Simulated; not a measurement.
# How long does PBE0 take for Mg2H4O2?

Mg2H4O2 has 8 atoms, and is taken here with a charge of +1 and with spin multiplicity 2. A run at the PBE0-D4/def2-TZVP level (150 basis functions) took 3.9 s, on 4 threads of an Intel Xeon Platinum 8375C (Ice Lake), building on an earlier run.

Neighbour distances: Mg–Mg 2.97 Å, Mg–O 1.97 Å, Mg–H 1.71 Å, O–H 0.97 Å. Single points, run with an electronic-structure code. Settings: def2-TZVP (150 functions); unrestricted; no search from other starts; started from an earlier run. Hardware for each run: 4 threads of an Intel Xeon Platinum 8375C (Ice Lake).
- PBE-D4: 2.6 s; energy −552.49142 hartree
- r²SCAN-D4: 4.8 s; energy −552.77932 hartree
- PBE0-D4: 3.9 s; energy −552.51527 hartree

No ratio to PBE-D4 is drawn for r²SCAN-D4 or PBE0-D4, because of a start from an earlier run.

The PBE0-D4 run was launched with `dft run in.yaml --threads 4 --pin off --events-out ev --progress --plain --max-ram 3916MiB`.

Each time is the wall time of a single run on a shared host, where other jobs can slow it. The times of the program are those of a development build of December 2026. The results hold for the settings shown, and need not be converged.
